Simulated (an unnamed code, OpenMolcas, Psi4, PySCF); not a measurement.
Timings for CClFGeN: PBE, CCSD(T) and more

CClFGeN (SMILES N#[C][Ge]([F])[Cl]) has 5 atoms, and is taken here as neutral and with spin multiplicity 2. A run at the CCSD(T)/cc-pVDZ level (87 basis functions) finished in 49 s in the unnamed code, on 1 thread of an Intel Xeon 6975P-C (Granite Rapids).

Neighbour distances: Ge–Cl 2.13 Å, Ge–F 1.73 Å, Ge–C 1.93 Å, C–N 1.15 Å. Single points, run with the unnamed code. Settings: cc-pVDZ (87 functions); unrestricted. Each one ran with 1 thread of an Intel Xeon 6975P-C (Granite Rapids).

Method   Energy (hartree)  Correlation energy (hartree)  Wall time  Notes
BLYP     −2729.93201       –                             6.6 s
PBE      −2729.20149       –                             6.9 s
r²SCAN   −2729.77454       –                             15 s
HF       −2726.64642       –                             7.5 s
HSE06    −2729.27379       –                             9.9 s
PBE0     −2729.28853       –                             9.9 s
ωB97M-V  −2729.72759       –                             55 s
B2PLYP   −2729.19673       –                             11 s       17 frozen orbitals
MP2      −2727.32886       −0.68243                      6.6 s      17 frozen orbitals
RPA@PBE  −2727.62848       −1.04673                      9.6 s      17 frozen orbitals
CCSD(T)  −2727.37183       −0.72540                      49 s       17 frozen orbitals

No ratio to PBE is drawn for the higher levels, because of different settings or searches for a lower state. MP2 gives 94 % of the correlation energy of CCSD(T).

The geometry is the same as above. Single points, computed with Psi4 1.11. Settings: cc-pVDZ (87 functions); unrestricted.

Method     Energy (hartree)  Correlation energy (hartree)  Dipole (D)  Hardware                                               Notes
BLYP       −2729.93202       –                             2.32        1 thread, Intel Xeon 6975P-C (Granite Rapids)
r²SCAN     −2729.77430       –                             2.47        1 thread, Intel Xeon Platinum 8259CL (Cascade Lake)    also forces
HF         −2726.64642       –                             2.98        1 thread, Intel Xeon Platinum 8488C (Sapphire Rapids)  also forces
CAM-B3LYP  −2729.96713       –                             2.56        1 thread, Intel Xeon 6975P-C (Granite Rapids)
B2PLYP     −2729.19679       –                             –           1 thread, Intel Xeon Platinum 8259CL (Cascade Lake)    17 frozen orbitals; density fitting for correlation
MP2        −2727.32886       −0.68243                      –           1 thread, Intel Xeon Platinum 8488C (Sapphire Rapids)  17 frozen orbitals
MP3        −2727.33604       −0.68961                      –           1 thread, Intel Xeon Platinum 8259CL (Cascade Lake)    17 frozen orbitals
CCSD       −2727.34888       −0.70245                      –           1 thread, Intel Xeon Platinum 8375C (Ice Lake)         17 frozen orbitals

MP2 gives 97 % of the correlation energy of CCSD.

The geometry is the same as above. Single points, computed with PySCF 2.14.0. Settings: cc-pVDZ (87 functions); unrestricted. Each one ran with 1 thread of an Arm Neoverse V1.

Method   Energy (hartree)  Correlation energy (hartree)  Dipole (D)  Notes
PBE      −2729.20149       –                             2.30
r²SCAN   −2729.77453       –                             2.47
PBE0     −2729.28853       –                             2.52
B2PLYP   −2729.19673       –                             –           17 frozen orbitals
CCSD(T)  −2727.37183       −0.72540                      –           17 frozen orbitals

The geometry is the same as above. Single points, computed with OpenMolcas 26.06. Settings: cc-pVDZ (87 functions). Each run used 1 thread of an AMD EPYC 7R43 (Zen 3).

Method   Energy (hartree)  Dipole (D)  Notes
PBE      −2729.20149       2.30        unrestricted; also forces
r²SCAN   −2729.77442       2.47        unrestricted
HF       −2726.64642       2.98        unrestricted; also forces
PBE0     −2729.28853       2.52        unrestricted; also forces
CCSD(T)  −2727.37177       –           17 frozen orbitals; restricted open-shell

At the same numerical settings on the same kind of machine, PBE0 took about as long as PBE. No ratio to PBE is drawn for r²SCAN or CCSD(T), since the runs differ in settings.

The CCSD(T) (unnamed code) run was launched with:
    dft run input.yaml --threads 1 --pin off --max-ram 3480MiB --events-out events.jsonl --progress --plain --runs-dir runs

Each time is the wall time of a single run on a shared host, where other jobs can slow it. The unnamed code was a development build of December 2026, and later builds may differ in speed. Unless noted, its times include a search for a lower state from other starts. The results hold for the settings shown, and need not be converged.
